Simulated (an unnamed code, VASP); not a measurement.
# How long does r²SCAN take for In3SbAs4?

The system is a crystal of composition In3SbAs4. A relaxation of cell and atoms at the r²SCAN+rVV10 level (8 atoms, 6×6×6 k mesh) took 4.4 min in the unnamed code, on 4 threads of an Intel Xeon at 2.5 GHz (Skylake/Cascade Lake).

Starting cell: 8 atoms, space group I-42m, edges of 7.583 Å, angles of 131.7°, 131.7° and 70.8°, 29.79 Å³ per atom. Relaxation of cell and atoms, computed with the unnamed code. Further output: fields on a grid. Settings: plane waves to 500 eV with PAW; a 6×6×6 k mesh; no spin polarisation. r²SCAN+rVV10 took 4.4 min on 4 threads of an Intel Xeon at 2.5 GHz (Skylake/Cascade Lake). Result: relaxed volume 29.81 Å³/atom, no gap.

The cell is the same as at the start above. Single point with forces and stress, computed with VASP 6.6.1. Settings: plane waves to 520 eV with PAW (As, In_d, Sb); a 6×6×6 k mesh; no spin polarisation; PBEsol. Result: no gap, pressure 0.1 GPa, largest force 0.005 eV/Å.

The r²SCAN+rVV10 run was launched with `dft run input.yaml --threads 4 --pin off --max-ram 4608MiB --backend cpu --events-out ev --progress --plain --runs-dir out`.

Times are wall-clock times, each measured once on a host shared with other jobs, which makes it rough. The times of the unnamed code are those of a development build of December 2026. The results hold for the settings shown, and need not be converged.
